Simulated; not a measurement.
# C4H7NSe: results and run times by method

C4H7NSe (SMILES C1=NCC[Se]C1) has 13 atoms, and is taken here as neutral and with spin multiplicity 1. A run at the r²SCAN-D4/def2-SVP level (137 basis functions) finished in 1.8 s, on 4 threads of an Arm Neoverse V1.

Neighbour distances: C–Se 1.97 to 2.00 Å, C–N 1.26 to 1.44 Å, C–C 1.49 to 1.53 Å, C–H 1.08 to 1.10 Å. Single points, run with an electronic-structure code. Each one ran with 4 threads of an Arm Neoverse V1.
- r²SCAN-D4 (def2-SVP, 137 functions; no search from other starts): 1.8 s; energy −2612.33596 hartree
- HF (STO-3G, 50 functions): 0.22 s; energy −2580.97814 hartree

No cost ratio is given, since the runs differ in settings.

The r²SCAN-D4/def2-SVP run was launched with `dft run input.yaml --threads 4 --pin off --max-ram 7830MiB --events-out events.jsonl --progress --plain --runs-dir runs`.

Each time is the wall time of a single run on a shared host, where other jobs can slow it. The times of the program are those of a development build of December 2026. Unless noted, its times include a search for a lower state from other starts. The results hold for the settings shown, and need not be converged.
